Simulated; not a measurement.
# Timings for CH4InO: PBE, CCSD(T) and more

CH4InO (SMILES C[O][InH]) has 7 atoms, and is taken here as neutral and with spin multiplicity 2. A run at the CCSD(T)/def2-SVPD level (107 basis functions) needed 83 s, on 1 thread of an Intel Xeon 6975P-C (Granite Rapids). Every run below took under five minutes.

Neighbour distances: In–O 2.00 Å, C–O 1.40 Å, In–H 1.78 Å, C–H 1.10 Å. Single points, computed with an electronic-structure code. Settings: def2-SVPD (107 functions); unrestricted; core potential. Hardware for each run: 1 thread of an Intel Xeon 6975P-C (Granite Rapids).

| Method | Energy (hartree) | Correlation energy (hartree) | Wall time | Notes |
| --- | --- | --- | --- | --- |
| PBE | −305.60840 | – | 7.8 s |  |
| revPBE | −305.76108 | – | 7.8 s |  |
| r²SCAN | −305.74959 | – | 14 s |  |
| HF | −304.14980 | – | 3.9 s |  |
| PBE0 | −305.61142 | – | 9.6 s |  |
| MP2 | −304.57986 | −0.43006 | 4.2 s | 6 frozen orbitals |
| CCSD(T) | −304.62489 | −0.47509 | 83 s | 6 frozen orbitals |

No ratio to PBE is drawn for the higher levels, because of different settings or searches for a lower state. MP2 gives 91 % of the correlation energy of CCSD(T).

The CCSD(T) run was launched with `dft run molecule.yaml --threads 1 --pin off --max-ram 2610MiB --events-out events.jsonl --progress --plain --runs-dir runs`.

Each time is the wall time of a single run on a host shared with other jobs, which makes it rough. The program was a development build of December 2026, and later builds may differ in speed. Unless noted, its times include a search for a lower state from other starts. Results belong to these settings; their convergence is not shown here.
